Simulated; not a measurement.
# The cost of calculations on AlGeSbH3F

AlGeSbH3F has 7 atoms, and is taken here as neutral and with spin multiplicity 3, which need not be its ground state. A run at the r²SCAN-D4/def2-SVP level (105 basis functions) took 2.9 s, on 2 threads of an Intel Xeon Platinum 8375C (Ice Lake). Every run below took under ten seconds.

Neighbour distances include: Ge–Sb 2.72 Å, Al–Sb 2.81 Å, Al–Ge 2.69 Å, Al–F 1.66 Å. Single points, computed with an electronic-structure code. Settings: unrestricted. Each run used 2 threads of an Intel Xeon Platinum 8375C (Ice Lake).
- r²SCAN-D4 (def2-SVP, 105 functions; no search from other starts; core potential): 2.9 s; energy −2660.96714 hartree
- HF (STO-3G, 62 functions): 2.2 s; energy −8641.88120 hartree

No ratio is drawn from the two times, since the runs differ in settings.

The r²SCAN-D4/def2-SVP run was launched with `dft run input.yaml --threads 2 --pin off --max-ram 4350MiB --events-out events.jsonl --progress --plain --runs-dir runs`.

Times are wall-clock times, each measured once on a host shared with other jobs, which makes it rough. The program was a development build of December 2026, and later builds may differ in speed. Unless noted, its times include a search for a lower state from other starts. Results belong to these settings; their convergence is not shown here.
